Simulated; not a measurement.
# How long does RPA@PBE take for Cs4Cl4?

Cs4Cl4 has 8 atoms, and is taken here with a charge of −1 and with spin multiplicity 2. A run at the RPA@PBE/def2-TZVPD level (312 basis functions) finished in 41 s, on 4 threads of an Arm Neoverse V2, building on an earlier run. Every run below took under a minute.

Neighbour distances: Cs–Cs 4.77 to 5.02 Å, Cs–Cl 3.26 to 3.44 Å. Single points, run with an electronic-structure code. Settings: def2-TZVPD (312 functions); unrestricted; no search from other starts; core potential; started from an earlier run. Each one ran with 4 threads of an Arm Neoverse V2.

| Method | Energy (hartree) | Correlation energy (hartree) | Wall time | Notes |
| --- | --- | --- | --- | --- |
| PBE-D4 | −1921.24617 | – | 25 s | also forces |
| revPBE-D4 | −1921.75487 | – | 24 s |  |
| r²SCAN-D4 | −1921.89931 | – | 50 s |  |
| LC-ωPBE | −1921.57281 | – | 31 s |  |
| PBE0-D4 | −1921.37065 | – | 34 s |  |
| PBE-QIDH | −1920.79695 | – | 45 s | 20 frozen orbitals |
| MP2 | −1919.20279 | −1.22790 | 22 s | 20 frozen orbitals |
| RPA@PBE | −1919.86984 | −1.95798 | 41 s | 20 frozen orbitals |

No ratio to PBE-D4 is drawn for the higher levels, since the runs differ in settings. The highest filled level lies above zero in at least one run, where the extra charge is then held only by the finite basis.

The RPA@PBE run was launched with `dft run in.yaml --threads 4 --pin off --events-out ev --progress --plain --max-ram 4787MiB`.

Each time is the wall time of a single run on a host shared with other jobs, which makes it rough. The program was a development build of December 2026, and later builds may differ in speed. The results hold for the settings shown, and need not be converged.
